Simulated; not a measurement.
# Timings for C2H10N2O2Zr: PBE, PBE0 and more

C2H10N2O2Zr has 17 atoms, and is taken here with a charge of +1 and with spin multiplicity 2. A run at the PBE0-D4/def2-TZVP level (286 basis functions) took 36 s, on 4 threads of an AMD EPYC 7571.

Neighbour distances include: Zr–O 1.94 Å, Zr–N 2.06 Å, C–O 1.39 Å, N–H 1.02 Å. Single points, run with an electronic-structure code. Settings: def2-TZVP (286 functions); unrestricted; no search from other starts; core potential. Hardware for each run: 4 threads of an AMD EPYC 7571.
- PBE-D4 (started from an earlier run): 16 s; energy −388.90100 hartree
- B97M-V (started from an earlier run): 60 s; energy −389.21499 hartree
- PBE0-D4: 36 s; energy −388.86719 hartree

No ratio to PBE-D4 is drawn for B97M-V or PBE0-D4, because of different settings or a start from an earlier run.

The PBE0-D4 run was launched with `dft run in.yaml --threads 4 --pin off --events-out ev --progress --plain --max-ram 4787MiB`.

Each time is the wall time of a single run on a host shared with other jobs, which makes it rough. The times of the program are those of a development build of December 2026. Results belong to these settings; their convergence is not shown here.
